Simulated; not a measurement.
# What PBE and r²SCAN cost for LaRuSi2

The system is a periodic cell of composition LaRuSi2. A run at the r²SCAN level (32 atoms, 3×3×3 k mesh) needed 22 s, on 8 threads of an Arm Neoverse V2. Every run below took under a minute.

Cell: 32 atoms, space group P2_1/m, edges of 8.606, 9.072 and 9.420 Å, angles of 61.2°, 81.4° and 71.9°, 19.14 Å³ per atom. Single point with forces and stress, run with an electronic-structure code. Settings: plane waves to 500 eV with PAW; a 3×3×3 k mesh; no spin polarisation. r²SCAN took 22 s on 8 threads of an Arm Neoverse V2. Result: no gap, pressure 0.0 GPa, largest force 0.054 eV/Å.

Another cell: 32 atoms, space group P2_1/m, edges of 8.654, 9.112 and 9.412 Å, angles of 61°, 81.2° and 71.6°, 19.26 Å³ per atom. Single point with forces, stress and fields on a grid, run with an electronic-structure code. Settings: plane waves to 420 eV with PAW; a 3×3×3 k mesh; no spin polarisation. PBE took 14 s on 8 threads of an Arm Neoverse V2. Result: no gap, pressure 0.0 GPa, largest force 0.086 eV/Å.

The r²SCAN run was launched with `dft run input.yaml --threads 8 --pin off --max-ram 14336MiB --backend cpu --events-out ev --progress --plain --runs-dir out`.

Times are wall-clock times, each measured once on a host shared with other jobs, which makes it rough. The program was a development build of December 2026, and later builds may differ in speed. The results hold for the settings shown, and need not be converged.
